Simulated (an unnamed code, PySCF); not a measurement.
# How long does CCSD(T) take for C5H6O3?

C5H6O3 (SMILES O=C1C=C(CO)CO1) has 14 atoms, and is taken here as neutral and with spin multiplicity 1. A run at the CCSD(T)/def2-SVP level (142 basis functions) took 38 s in the unnamed code, on 4 threads of an Arm Neoverse V1.

Neighbour distances: C–O 1.20 to 1.41 Å, C–C 1.33 to 1.50 Å, O–H 0.96 Å, C–H 1.07 to 1.10 Å. NMR calculations with field gradients, computed with PySCF 2.14.0 (with in-house routines). Settings: density fitting. Hardware for each run: 1 thread of an Intel Xeon Platinum 8259CL (Cascade Lake).

| Method | Basis | Mean C shielding (ppm) | Mean H shielding (ppm) | HOMO–LUMO gap (eV) | Notes |
| --- | --- | --- | --- | --- | --- |
| LDA | IGLO-II (212 functions) | 57.2 | 27.15 | 3.90 | also a triplet excitation |
| PBE0 | pcSseg-1 (166 functions) | 63.5 | 27.30 | 6.51 |  |
| WP04 | pcSseg-1 (166 functions) | 50.9 | 27.68 | 5.42 |  |

No ratio to LDA/IGLO-II is drawn for PBE0/pcSseg-1 or WP04/pcSseg-1, since the runs differ in settings.

Another geometry was used too. Neighbour distances: C–O 1.20 to 1.42 Å, C–C 1.34 to 1.51 Å, O–H 0.96 Å, C–H 1.09 to 1.11 Å. Single points, computed with the unnamed code. Each one ran with 4 threads of an Arm Neoverse V1.

| Method | Basis | Energy (hartree) | Correlation energy (hartree) | Wall time | Notes |
| --- | --- | --- | --- | --- | --- |
| MP2 | def2-TZVPP (332 functions) | −419.06859 | −1.48970 | 9.0 s | 8 frozen orbitals |
| CCSD(T) | def2-SVP (142 functions) | −418.37096 | −1.28381 | 38 s | 8 frozen orbitals |

No ratio is drawn from the two times, since the runs differ in settings.

Neighbour distances: C–O 1.20 to 1.41 Å, C–C 1.33 to 1.50 Å, O–H 0.96 Å, C–H 1.07 to 1.10 Å. Single point, run with the unnamed code. Settings: def2-SVP (142 functions); no search from other starts. r²SCAN-D4 took 1.9 s on 4 threads of an Arm Neoverse V1. Result: energy −419.26151 hartree.

The CCSD(T)/def2-SVP run was launched with `dft run input.yaml --threads 4 --pin off --max-ram 7830MiB --events-out events.jsonl --progress --plain --runs-dir runs`.

Each time is the wall time of a single run on a host shared with other jobs, which makes it rough. The times of the unnamed code are those of a development build of December 2026. Unless noted, its times include a search for a lower state from other starts. The results hold for the settings shown, and need not be converged.
